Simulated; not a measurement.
# GeHSCl2F at 8 levels of theory: results, times and hardware

GeHSCl2F has 6 atoms, and is taken here with a charge of +1 and with spin multiplicity 2. A run at the CCSD(T)/cc-pVDZ level (100 basis functions) took 4.0 min, on 1 thread of an Arm Neoverse V2. Every run below took under five minutes.

Neighbour distances: Ge–Cl 2.11 to 2.12 Å, Ge–S 2.18 Å, Ge–F 1.72 Å, S–H 1.35 Å. Single points, computed with an electronic-structure code. Settings: cc-pVDZ (100 functions); unrestricted. Hardware for each run: 1 thread of an Arm Neoverse V2.

| Method | Energy (hartree) | Correlation energy (hartree) | Wall time | Notes |
| --- | --- | --- | --- | --- |
| PBE | −3494.83490 | – | 46 s |  |
| SVWN5 | −3487.67777 | – | 28 s |  |
| r²SCAN | −3495.64814 | – | 1.9 min |  |
| HF | −3491.68778 | – | 14 s |  |
| B3LYP | −3495.86315 | – | 80 s |  |
| PBE0 | −3494.98365 | – | 77 s |  |
| MP2 | −3492.35560 | −0.66783 | 27 s | 25 frozen orbitals |
| CCSD(T) | −3492.41833 | −0.73055 | 4.0 min | 25 frozen orbitals |

No ratio to PBE is drawn for the higher levels, because of different settings or searches for a lower state. MP2 gives 91 % of the correlation energy of CCSD(T).

The CCSD(T) run was launched with `dft run input.yaml --threads 1 --pin off --max-ram 2610MiB --events-out events.jsonl --progress --plain --runs-dir runs`.

Times are wall-clock times, each measured once on a host shared with other jobs, which makes it rough. The times of the program are those of a development build of December 2026. Unless noted, its times include a search for a lower state from other starts. The results hold for the settings shown, and need not be converged.
